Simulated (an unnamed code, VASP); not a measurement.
# TiCu2Zn at 2 levels of theory: results, times and hardware

The system is a crystal of composition TiCu2Zn. A relaxation of cell and atoms at the r²SCAN level (4 atoms, 14×14×14 k mesh) took 2.2 min in the unnamed code, on 1 thread of an Arm Neoverse V2.

Starting cell: 4 atoms, space group Fm-3m, edges of 4.243 Å, angles of 60°, 13.50 Å³ per atom. Relaxation of cell and atoms, computed with the unnamed code. Settings: plane waves to 500 eV with PAW; a 14×14×14 k mesh; no spin polarisation. r²SCAN took 2.2 min on 1 thread of an Arm Neoverse V2. Result: relaxed volume 13.05 Å³/atom, no gap.

The cell is the same as at the start above. Single point, run with VASP 6.6.1. Settings: plane waves to 600 eV with PAW (Cu, Ti_sv, Zn); a 6×6×6 k mesh; no spin polarisation; PBE with 1 MPI rank on an Intel Xeon Platinum 8488C (Sapphire Rapids). Result: no gap, pressure 0.4 GPa.

The r²SCAN run was launched with `dft run input.yaml --threads 1 --pin off --max-ram 2560MiB --backend cpu --events-out ev --progress --plain --runs-dir out`.

Each time is the wall time of a single run on a shared host, where other jobs can slow it. The times of the unnamed code are those of a development build of December 2026. Results belong to these settings; their convergence is not shown here.
